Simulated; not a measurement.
# Timings for La3Ge5: PBE and r²SCAN

The system is a crystal of composition La3Ge5. A run at the r²SCAN level (16 atoms, 6×6×6 k mesh) finished in 19 min, on 1 thread of an Arm Neoverse V1.

Cell: 16 atoms, space group Fdd2, edges of 11.617, 7.811 and 9.622 Å, angles of 82.9°, 41.8° and 55.3°, 25.03 Å³ per atom. Single points with forces and stress, computed with an electronic-structure code. Settings: no spin polarisation.

| Method | Basis | k mesh | Gap (eV) | Pressure (GPa) | Largest force (eV/Å) | Wall time | Hardware | Notes |
| --- | --- | --- | --- | --- | --- | --- | --- | --- |
| PBE | PAW, 420 eV | 4×4×4 | none | 0.7 | 0.212 | 1.9 min | 4 threads, Intel Xeon at 2.5 GHz (Skylake/Cascade Lake) |  |
| r²SCAN | PAW, 500 eV | 6×6×6 | none | 0.2 | 0.024 | 19 min | 1 thread, Arm Neoverse V1 | also populations and field gradients |

No cost ratio is given, since the runs differ in hardware and settings.

The r²SCAN run was launched with `dft run input.yaml --threads 1 --pin off --max-ram 3072MiB --backend cpu --events-out ev --progress --plain --runs-dir out`.

Each time is the wall time of a single run on a host shared with other jobs, which makes it rough. The program was a development build of December 2026, and later builds may differ in speed. Results belong to these settings; their convergence is not shown here.
